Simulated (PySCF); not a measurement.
# How long does PBE0 take for C3H8O2SSi?

C3H8O2SSi (SMILES COC(=S)CO[SiH3]) has 15 atoms, and is taken here as neutral and with spin multiplicity 1. An NMR calculation at the PBE0/pcseg-1 level (146 basis functions) needed 17 s in PySCF, on 1 thread of an Arm Neoverse V1. Every run below took under a minute.

Neighbour distances include: C–S 1.63 Å, Si–O 1.62 Å, C–O 1.31 to 1.41 Å, C–C 1.51 Å. NMR calculations with field gradients, run with PySCF 2.14.0 (with in-house routines). Settings: density fitting. Each one ran with 1 thread of an Arm Neoverse V1.

| Method | Basis | Mean C shielding (ppm) | Mean H shielding (ppm) | HOMO–LUMO gap (eV) | Wall time | Notes |
| --- | --- | --- | --- | --- | --- | --- |
| revPBE | pcSseg-1 (173 functions) | 65.0 | 26.95 | 3.24 | 34 s | also a triplet excitation |
| PBE0 | pcseg-1 (146 functions) | 73.9 | 27.10 | 5.37 | 17 s |  |

No cost ratio is given, since the runs differ in settings.

Times are wall-clock times, each measured once on a host shared with other jobs, which makes it rough. The results hold for the settings shown, and need not be converged.
